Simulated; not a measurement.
# What HF and r²SCAN cost for CH3BrSi2

CH3BrSi2 (SMILES [SiH]#C[SiH2]Br) has 7 atoms, and is taken here as neutral and with spin multiplicity 1. A run at the r²SCAN-D4/def2-SVP level (97 basis functions) finished in 6.3 s, on 1 thread of an AMD EPYC (Zen 3). Every run below took under ten seconds.

Neighbour distances: Si–Br 2.27 Å, Si–C 1.71 to 1.85 Å, Si–H 1.45 to 1.47 Å. Single points, run with an electronic-structure code. Each run used 1 thread of an AMD EPYC (Zen 3).

| Method | Basis | Energy (hartree) | HOMO–LUMO gap (eV) | Wall time | Notes |
| --- | --- | --- | --- | --- | --- |
| r²SCAN-D4 | def2-SVP (97 functions) | −3192.33754 | 3.14 | 6.3 s | no search from other starts |
| HF | STO-3G (44 functions) | −3154.82666 | – | 0.92 s |  |

No ratio is drawn from the two times, since the runs differ in settings.

The r²SCAN-D4/def2-SVP run was launched with `dft run input.yaml --threads 1 --pin off --max-ram 2610MiB --events-out events.jsonl --progress --plain --runs-dir runs`.

Times are wall-clock times, each measured once on a shared host, where other jobs can slow it. The program was a development build of December 2026, and later builds may differ in speed. Unless noted, its times include a search for a lower state from other starts. The results hold for the settings shown, and need not be converged.
